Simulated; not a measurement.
# How long does HSE06 take for NaZn32S32?

The system is a supercell of composition NaZn32S32. A run at the HSE06 level (65 atoms, 1×1×1 shifted k mesh) finished in 79 s, on one NVIDIA GB300 GPU and 8 threads of an Arm Neoverse V2. Every run below took under five minutes.

Cell: 65 atoms, edges of 10.713 Å, angles of 90°, 18.91 Å³ per atom. Single point with forces, populations and analysis of states, run with an electronic-structure code. Settings: plane waves to 420 eV with PAW; a 1×1×1 shifted k mesh; spin-polarised; symmetry off. HSE06 took 79 s on one NVIDIA GB300 GPU and 8 threads of an Arm Neoverse V2. Result: largest force 0.109 eV/Å.

At one k point in this cell, the results of HSE06 may be off.

Starting cell: 65 atoms, edges of 10.713 Å, angles of 90°, 18.91 Å³ per atom. Its atoms' positions may differ from those above. Relaxation of the atoms, computed with an electronic-structure code. Further output: populations. Settings: plane waves to 420 eV with PAW; a 1×1×1 shifted k mesh; spin-polarised; symmetry off. PBEsol took 8.5 s on one NVIDIA GB300 GPU and 8 threads of an Arm Neoverse V2. Result: gap 0.02 eV, net moment 0.39 μB.

The HSE06 run was launched with `dft run in.yaml --threads 8 --pin off --max-ram 118750MiB --runs-dir r --events-out ev --progress --plain --backend cuda --devices 0,`.

Times are wall-clock times, each measured once on a host shared with other jobs, which makes it rough. Other jobs may have used the GPU too. The program was a development build of December 2026, and later builds may differ in speed. With spin, its times can include a search for a lower state. Gaps lie between the cell's highest filled and lowest empty level on the k mesh. The results hold for the settings shown, and need not be converged.
